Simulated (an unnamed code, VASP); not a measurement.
The cost of calculations on Ag16In15GaS32

The system is a periodic cell of composition Ag16In15GaS32. A run at the HSE06 level (64 atoms, 1×1×1 k mesh) took 27 s in the unnamed code, on one NVIDIA GB200 GPU and 8 threads of an Arm Neoverse V2.

Cell: 64 atoms, edges of 11.584, 11.584 and 11.286 Å, angles of 90°, 23.66 Å³ per atom. Single points with forces, populations and analysis of states, run with the unnamed code. Settings: a 1×1×1 k mesh; no spin polarisation. Hardware for each run: one NVIDIA GB200 GPU and 8 threads of an Arm Neoverse V2.

Method  Basis        Gap (eV)  Largest force (eV/Å)  Wall time
r²SCAN  PAW, 500 eV  0.79      0.443                 4.5 s
HSE06   PAW, 420 eV  1.46      0.544                 27 s

No ratio is drawn from the two times, since the runs differ in settings.

The cell is the same as above. Single points with forces and stress, run with VASP 6.6.1. Settings: no spin polarisation.

Method  Basis                            k mesh         Gap (eV)  Pressure (GPa)  Largest force (eV/Å)  Hardware                                                                   Notes
PBEsol  PAW (Ag, Ga_d, In_d, S), 500 eV  1×1×1 shifted  1.31      0.0             0.013                 1 MPI rank, AMD EPYC (Zen 5)                                               symmetry off
HSE06   PAW (Ag, Ga_d, In_d, S), 520 eV  1×1×1          1.48      2.0             0.543                 1 × NVIDIA H100 + 1 MPI rank, Intel Xeon Platinum 8481C (Sapphire Rapids)  PRECFOCK = Fast; also fields on a grid

The HSE06 (unnamed code) run was launched with:
    dft run in.yaml --threads 8 --pin off --max-ram 118750MiB --runs-dir r --events-out ev --progress --plain --backend cuda --devices 0, --max-vram 170GiB

Each time is the wall time of a single run on a shared host, where other jobs can slow it. Other jobs may have used the GPU too. The unnamed code was a development build of December 2026, and later builds may differ in speed. Gaps are read on the k mesh, which can miss the band edges. The results hold for the settings shown, and need not be converged.
